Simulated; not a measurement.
The cost of calculations on GeSi2N2H8

GeSi2N2H8 (SMILES [SiH3]N[SiH2][NH][GeH]) has 13 atoms, and is taken here as neutral and with spin multiplicity 1. A run at the CCSD(T)/def2-SVP level (136 basis functions) finished in 35 s, on 2 threads of an Arm Neoverse V1. Every run below took under a minute.

Neighbour distances include: Ge–N 1.84 Å, Si–N 1.74 to 1.75 Å, Ge–H 1.60 Å, Si–H 1.49 to 1.50 Å. Single points, run with an electronic-structure code. Hardware for each run: 2 threads of an Arm Neoverse V1.

Method   Basis                       Energy (hartree)  Correlation energy (hartree)  Wall time  Notes
MP2      def2-TZVPP (306 functions)  −2767.84675       −0.90886                      14 s       21 frozen orbitals
CCSD(T)  def2-SVP (136 functions)    −2767.15705       −0.83076                      35 s       21 frozen orbitals

No cost ratio is given, since the runs differ in settings.

Another geometry was used too. Neighbour distances include: Ge–N 1.83 Å, Si–N 1.73 Å, Ge–H 1.67 Å, Si–H 1.46 to 1.47 Å. Single point, run with an electronic-structure code. Settings: def2-SVP (136 functions); no search from other starts. r²SCAN-D4 took 3.9 s on 2 threads of an Arm Neoverse V1. Result: energy −2769.70483 hartree, HOMO–LUMO gap 3.15 eV.

The CCSD(T)/def2-SVP run was launched with:
    dft run input.yaml --threads 2 --pin off --max-ram 6090MiB --events-out events.jsonl --progress --plain --runs-dir runs

Times are wall-clock times, each measured once on a host shared with other jobs, which makes it rough. The program was a development build of December 2026, and later builds may differ in speed. Unless noted, its times include a search for a lower state from other starts. Results belong to these settings; their convergence is not shown here.
